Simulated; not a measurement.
# C2H4AlN at 6 levels of theory: results, times and hardware

C2H4AlN has 8 atoms, and is taken here as neutral and with spin multiplicity 1. A run at the CCSD(T)/def2-TZVPP level (191 basis functions) needed 36 s, on 2 threads of an Arm Neoverse V2.

Neighbour distances include: Al–N 2.38 Å, Al–C 2.05 to 2.15 Å, C–N 1.32 to 1.42 Å, N–H 1.02 Å. Single points, computed with an electronic-structure code. Settings: def2-TZVPP (191 functions). Each one ran with 2 threads of an Arm Neoverse V2.

| Method | Energy (hartree) | Correlation energy (hartree) | HOMO–LUMO gap (eV) | Wall time | Notes |
| --- | --- | --- | --- | --- | --- |
| PBE-D4 | −375.47406 | – | – | 1.9 s |  |
| r²SCAN-D4 | −375.66114 | – | – | 3.6 s |  |
| B3LYP-D4 | −375.80275 | – | – | 2.2 s |  |
| PBE0-D4 | −375.49809 | – | 3.44 | 2.4 s |  |
| ωB97M-V | −375.69356 | – | – | 8.0 s |  |
| CCSD(T) | −375.04724 | −0.66466 | – | 36 s | 8 frozen orbitals |

On like hardware and at like settings, r²SCAN-D4 took about 1.9 times as long as PBE-D4, ωB97M-V about 4.2 times and CCSD(T) about 19 times.

The CCSD(T) run was launched with `dft run in.yaml --threads 2 --pin off --events-out ev --progress --plain --max-ram 4352MiB`.

Times are wall-clock times, each measured once on a shared host, where other jobs can slow it. The times of the program are those of a development build of December 2026. Unless noted, its times include a search for a lower state from other starts. Results belong to these settings; their convergence is not shown here.
